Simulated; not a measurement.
# How long does r²SCAN take for Be3Ti?

The system is a crystal of composition Be3Ti. A relaxation of cell and atoms at the r²SCAN level (8 atoms, 4×4×4 k mesh) needed 17 s, on 1 thread of an Arm Neoverse V2.

Starting cell: 8 atoms, space group Pm-3n, edges of 4.373 Å, angles of 90°, 10.45 Å³ per atom. Relaxations of cell and atoms, computed with an electronic-structure code. Settings: a 4×4×4 k mesh; no spin polarisation. Each run used 1 thread of an Arm Neoverse V2.

| Method | Basis | Relaxed volume (Å³/atom) | Gap (eV) | Wall time |
| --- | --- | --- | --- | --- |
| PBE | PAW, 420 eV | 11.11 | none | 5.4 s |
| r²SCAN | PAW, 500 eV | 11.08 | none | 17 s |

No ratio is drawn from the two times, since the runs differ in settings.

The r²SCAN run was launched with `dft run input.yaml --threads 1 --pin off --max-ram 3072MiB --backend cpu --events-out ev --progress --plain --runs-dir out`.

Each time is the wall time of a single run on a host shared with other jobs, which makes it rough. The program was a development build of December 2026, and later builds may differ in speed. Results belong to these settings; their convergence is not shown here.
